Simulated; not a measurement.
What HF and r²SCAN cost for C2H6Cl2Sn

C2H6Cl2Sn (SMILES ClC[CH2][SnH2][Cl]) has 11 atoms, and is taken here as neutral and with spin multiplicity 1. A run at the r²SCAN-D4/def2-SVP level (120 basis functions) took 1.8 s, on 2 threads of an Intel Xeon Platinum 8488C (Sapphire Rapids). Every run below took under ten seconds.

Neighbour distances include: Sn–Cl 2.30 Å, Sn–C 2.20 Å, C–Cl 1.78 Å, C–C 1.51 Å. Single points, computed with an electronic-structure code. Hardware for each run: 2 threads of an Intel Xeon Platinum 8488C (Sapphire Rapids).

Method     Basis                     Energy (hartree)  Wall time  Notes
r²SCAN-D4  def2-SVP (120 functions)  −1214.16735       1.8 s      no search from other starts; core potential
HF         STO-3G (61 functions)     −6950.86126       0.52 s

No cost ratio is given, since the runs differ in settings.

The r²SCAN-D4/def2-SVP run was launched with:
    dft run input.yaml --threads 2 --pin off --max-ram 4350MiB --events-out events.jsonl --progress --plain --runs-dir runs

Each time is the wall time of a single run on a host shared with other jobs, which makes it rough. The times of the program are those of a development build of December 2026. Unless noted, its times include a search for a lower state from other starts. Results belong to these settings; their convergence is not shown here.
